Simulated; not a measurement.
# CH2FOTe: results and run times by method

CH2FOTe (SMILES O=C[TeH+]F) has 6 atoms, and is taken here with a charge of +1 and with spin multiplicity 1. A run at the r²SCAN-D4/def2-SVP level (78 basis functions) took 3.9 s, on 1 thread of an Intel Xeon at 2.5 GHz (Skylake/Cascade Lake). Every run below took under ten seconds.

Neighbour distances include: Te–F 1.92 Å, C–Te 2.43 Å, C–O 1.14 Å, Te–H 1.63 Å. Single points, run with an electronic-structure code. Each one ran with 1 thread of an Intel Xeon at 2.5 GHz (Skylake/Cascade Lake).
- r²SCAN-D4 (def2-SVP, 78 functions; no search from other starts; core potential): 3.9 s; energy −481.87164 hartree
- HF (STO-3G, 44 functions): 2.0 s; energy −6757.25467 hartree

No ratio is drawn from the two times, since the runs differ in settings.

The r²SCAN-D4/def2-SVP run was launched with `dft run input.yaml --threads 1 --pin off --max-ram 2610MiB --events-out events.jsonl --progress --plain --runs-dir runs`.

Times are wall-clock times, each measured once on a shared host, where other jobs can slow it. The program was a development build of December 2026, and later builds may differ in speed. Unless noted, its times include a search for a lower state from other starts. Results belong to these settings; their convergence is not shown here.
